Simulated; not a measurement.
# How long does RPA@PBE take for C6H18F3In3?

C6H18F3In3 has 30 atoms, and is taken here as neutral and with spin multiplicity 1. A run at the RPA@PBE/def2-SVP level (294 basis functions) needed 37 s, on 4 threads of an Arm Neoverse V1, building on an earlier run. Every run below took under a minute.

Neighbour distances: In–F 2.12 to 2.43 Å, In–C 2.15 to 2.16 Å, C–H 1.11 Å. Single points, run with an electronic-structure code. Settings: no search from other starts. Each one ran with 4 threads of an Arm Neoverse V1.

| Method | Basis | Energy (hartree) | Correlation energy (hartree) | HOMO–LUMO gap (eV) | Dipole (D) | Wall time | Notes |
| --- | --- | --- | --- | --- | --- | --- | --- |
| PBE-D4 | def2-SVP (294 functions) | −1108.55627 | – | 4.90 | – | 8.5 s | core potential; started from an earlier run |
| r²SCAN-D4 | def2-SVP (294 functions) | −1109.11328 | – | 5.47 | – | 18 s | core potential; started from an earlier run |
| HF | STO-3G (144 functions) | −17577.95190 | – | 14.85 | – | 6.0 s |  |
| HSE06 | def2-mTZVPP (384 functions) | −1109.17539 | – | – | 2.99 | 39 s | core potential; also forces |
| PBE0-D4 | def2-SVP (294 functions) | −1108.60799 | – | 6.92 | 3.10 | 21 s | core potential; started from an earlier run; also forces |
| MP2 | def2-SVP (294 functions) | −1105.12506 | −1.73853 | – | – | 23 s | 21 frozen orbitals; core potential; started from an earlier run |
| RPA@PBE | def2-SVP (294 functions) | −1106.07458 | −2.83699 | – | – | 37 s | 21 frozen orbitals; core potential; started from an earlier run |

No ratio to PBE-D4/def2-SVP is drawn for the higher levels, because of different settings or a start from an earlier run.

The RPA@PBE/def2-SVP run was launched with `dft run in.yaml --threads 4 --pin off --events-out ev --progress --plain --max-ram 6963MiB`.

Each time is the wall time of a single run on a host shared with other jobs, which makes it rough. The times of the program are those of a development build of December 2026. The results hold for the settings shown, and need not be converged.
